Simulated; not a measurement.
# CH4SeSi2: results and run times by method

CH4SeSi2 (SMILES C1[SiH]2[SiH]=[Se]12) has 8 atoms, and is taken here as neutral and with spin multiplicity 1. A run at the r²SCAN-D4/def2-SVP level (102 basis functions) needed 3.6 s, on 1 thread of an Intel Xeon Platinum 8375C (Ice Lake).

Neighbour distances include: Si–Se 2.51 Å, C–Se 1.98 Å, Si–Si 2.31 Å, Si–C 1.90 Å. Single points, run with an electronic-structure code. Each run used 1 thread of an Intel Xeon Platinum 8375C (Ice Lake).
- r²SCAN-D4 (def2-SVP, 102 functions; no search from other starts): 3.6 s; energy −3020.41890 hartree
- HF (STO-3G, 45 functions): 0.55 s; energy −2984.43652 hartree

No cost ratio is given, since the runs differ in settings.

The r²SCAN-D4/def2-SVP run was launched with `dft run input.yaml --threads 1 --pin off --max-ram 2610MiB --events-out events.jsonl --progress --plain --runs-dir runs`.

Each time is the wall time of a single run on a shared host, where other jobs can slow it. The times of the program are those of a development build of December 2026. Unless noted, its times include a search for a lower state from other starts. Results belong to these settings; their convergence is not shown here.
